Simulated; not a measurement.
# The cost of calculations on CH2FLiOTe

CH2FLiOTe has 7 atoms, and is taken here as neutral and with spin multiplicity 1. A run at the r²SCAN-D4/def2-SVP level (87 basis functions) needed 5.7 s, on 1 thread of an Intel Xeon at 2.5 GHz (Skylake/Cascade Lake). Every run below took under ten seconds.

Neighbour distances include: Te–F 2.42 Å, Te–O 1.81 Å, C–Te 1.96 Å, Li–Te 2.69 Å. Single points, run with an electronic-structure code. Hardware for each run: 1 thread of an Intel Xeon at 2.5 GHz (Skylake/Cascade Lake).
- r²SCAN-D4 (def2-SVP, 87 functions; no search from other starts; core potential): 5.7 s; energy −489.74140 hartree
- HF (STO-3G, 49 functions): 3.3 s; energy −6764.75514 hartree

No cost ratio is given, since the runs differ in settings.

The r²SCAN-D4/def2-SVP run was launched with `dft run input.yaml --threads 1 --pin off --max-ram 2610MiB --events-out events.jsonl --progress --plain --runs-dir runs`.

Times are wall-clock times, each measured once on a host shared with other jobs, which makes it rough. The program was a development build of December 2026, and later builds may differ in speed. Unless noted, its times include a search for a lower state from other starts. Results belong to these settings; their convergence is not shown here.
